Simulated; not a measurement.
# Si48C47: results and run times by method

The system is a supercell of composition Si48C47 with a charge of −1 per cell. A run at the HSE06 level (95 atoms, 1×1×1 shifted k mesh) finished in 64 s, on one NVIDIA H100 GPU and 4 threads of an AMD EPYC 7R13 (Zen 3). Every run below took under five minutes.

Cell: 95 atoms, edges of 9.234, 10.663 and 10.076 Å, angles of 90°, 10.44 Å³ per atom. Single points with forces, populations and analysis of states, run with an electronic-structure code. Settings: a 1×1×1 shifted k mesh; spin-polarised; symmetry off.

| Method | Basis | Gap (eV) | Largest force (eV/Å) | Net moment (μB) | Wall time | Hardware | Notes |
| --- | --- | --- | --- | --- | --- | --- | --- |
| LDA | PAW, 420 eV | 0.20 | 0.182 | 3.00 | 9.9 s | 1 × NVIDIA H100 + 5 threads, AMD EPYC 7R13 (Zen 3) |  |
| PBE | PAW, 420 eV | 0.39 | 0.073 | 3.00 | 7.7 s | 1 × NVIDIA H100 + 5 threads, AMD EPYC 7R13 (Zen 3) |  |
| r²SCAN | PAW, 500 eV | 0.84 | 0.079 | 3.00 | 14 s | 1 × NVIDIA H100 + 4 threads, AMD EPYC 7R13 (Zen 3) | also fields on a grid |
| HSE06 | PAW, 420 eV | – | 0.127 | – | 64 s | 1 × NVIDIA H100 + 4 threads, AMD EPYC 7R13 (Zen 3) |  |
| PBE0 | PAW, 420 eV | – | 0.122 | – | 63 s | 1 × NVIDIA H100 + 5 threads, AMD EPYC 7R13 (Zen 3) |  |

No ratio to PBE is drawn for r²SCAN, HSE06 or PBE0, because of different hardware or settings or searches for a lower state. At one k point in this cell, the results of HSE06 and PBE0 may be off.

The HSE06 run was launched with `dft run in.yaml --threads 4 --pin off --max-ram 61750MiB --runs-dir r --events-out ev --progress --plain --backend cuda --devices 0, --max-vram 37GiB`.

Each time is the wall time of a single run on a host shared with other jobs, which makes it rough. Other jobs may have used the GPU too. The program was a development build of December 2026, and later builds may differ in speed. With spin, its times can include a search for a lower state. Gaps lie between the cell's highest filled and lowest empty level on the k mesh. Results belong to these settings; their convergence is not shown here.
